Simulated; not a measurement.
# What HF and r²SCAN cost for CH7B2Si

CH7B2Si (SMILES BCB[SiH2+]) has 11 atoms, and is taken here with a charge of +1 and with spin multiplicity 1. A run at the r²SCAN-D4/def2-SVP level (95 basis functions) took 0.78 s, on 2 threads of an Intel Xeon 6975P-C (Granite Rapids).

Neighbour distances include: B–Si 1.96 Å, B–C 1.54 to 1.59 Å, Si–H 1.47 Å, C–H 1.09 to 1.10 Å. Single points, run with an electronic-structure code. Hardware for each run: 2 threads of an Intel Xeon 6975P-C (Granite Rapids).
- r²SCAN-D4 (def2-SVP, 95 functions; no search from other starts): 0.78 s; energy −380.87920 hartree, HOMO–LUMO gap 2.76 eV
- HF (STO-3G, 31 functions): 0.10 s; energy −375.58920 hartree

No ratio is drawn from the two times, since the runs differ in settings.

The r²SCAN-D4/def2-SVP run was launched with `dft run input.yaml --threads 2 --pin off --max-ram 4350MiB --events-out events.jsonl --progress --plain --runs-dir runs`.

Times are wall-clock times, each measured once on a shared host, where other jobs can slow it. The times of the program are those of a development build of December 2026. Unless noted, its times include a search for a lower state from other starts. The results hold for the settings shown, and need not be converged.
